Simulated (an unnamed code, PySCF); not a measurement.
# C3H4ClFO at 4 levels of theory: results, times and hardware

C3H4ClFO (SMILES O=CCC(F)Cl) has 10 atoms, and is taken here as neutral and with spin multiplicity 1. A run at the CCSD(T)/def2-SVP level (108 basis functions) needed 16 s in the unnamed code, on 2 threads of an AMD EPYC 7R43 (Zen 3).

Neighbour distances include: C–Cl 1.80 Å, C–F 1.37 Å, C–O 1.21 Å, C–C 1.52 Å. Single points, run with the unnamed code. Each run used 2 threads of an AMD EPYC 7R43 (Zen 3).

| Method | Basis | Energy (hartree) | Correlation energy (hartree) | Wall time | Notes |
| --- | --- | --- | --- | --- | --- |
| MP2 | def2-TZVPP (253 functions) | −751.00737 | −1.15892 | 8.7 s | 10 frozen orbitals |
| CCSD(T) | def2-SVP (108 functions) | −750.31632 | −0.97428 | 16 s | 10 frozen orbitals |

No ratio is drawn from the two times, since the runs differ in settings.

Another geometry was used too. Neighbour distances include: C–Cl 1.79 Å, C–F 1.36 Å, C–O 1.19 Å, C–C 1.51 to 1.52 Å. NMR calculation with field gradients and fields on a grid, computed with PySCF 2.14.0 (with in-house routines). Settings: pcSseg-1 (129 functions); density fitting; PBE0. Result: mean C shielding 64.7 ppm, mean H shielding 25.88 ppm, HOMO–LUMO gap 6.86 eV.

Another geometry was used too. Neighbour distances include: C–Cl 1.78 Å, C–F 1.36 Å, C–O 1.19 Å, C–C 1.51 to 1.52 Å. Single point, computed with the unnamed code. Settings: def2-SVP (108 functions); no search from other starts. r²SCAN-D4 took 2.1 s on 2 threads of an AMD EPYC 7R43 (Zen 3). Result: energy −751.43187 hartree.

The CCSD(T)/def2-SVP run was launched with `dft run input.yaml --threads 2 --pin off --max-ram 4350MiB --events-out events.jsonl --progress --plain --runs-dir runs`.

Each time is the wall time of a single run on a shared host, where other jobs can slow it. The times of the unnamed code are those of a development build of December 2026. Unless noted, its times include a search for a lower state from other starts. Results belong to these settings; their convergence is not shown here.
